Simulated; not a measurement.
How long does r²SCAN take for CaBr2?

The system is a crystal of composition CaBr2. A run at the r²SCAN level (6 atoms, 6×6×2 k mesh) took 25 s, on 1 thread of an Arm Neoverse V2, building on an earlier run. Every run below took under five minutes.

Cell: 6 atoms, space group P6_3/mmc, edges of 4.112, 4.112 and 15.188 Å, angles of 90°, 90° and 120°, 37.06 Å³ per atom. Single points with analysis of states, computed with an electronic-structure code. Settings: a 6×6×2 k mesh; no spin polarisation; started from an earlier run. Each one ran with 1 thread of an Arm Neoverse V2.

Method  Basis        Gap (eV)  Wall time
PBE     PAW, 420 eV  4.06      11 s
r²SCAN  PAW, 500 eV  4.51      25 s

No cost ratio is given, since the runs differ in settings.

Starting cell: 6 atoms, space group P6_3/mmc, edges of 4.027, 4.027 and 13.899 Å, angles of 90°, 90° and 120°, 32.53 Å³ per atom. Relaxation of cell and atoms, run with an electronic-structure code. Further output: fields on a grid. Settings: plane waves to 500 eV with PAW; a 6×6×2 k mesh; no spin polarisation. r²SCAN+rVV10 took 2.5 min on 2 threads of an AMD EPYC (Zen 3). Result: relaxed volume 31.69 Å³/atom, gap 4.03 eV.

The r²SCAN run was launched with:
    dft run input.yaml --threads 1 --pin off --max-ram 2048MiB --backend cpu --events-out ev --progress --plain --runs-dir out

Times are wall-clock times, each measured once on a shared host, where other jobs can slow it. The program was a development build of December 2026, and later builds may differ in speed. Gaps are read on the k mesh, which can miss the band edges. The results hold for the settings shown, and need not be converged.
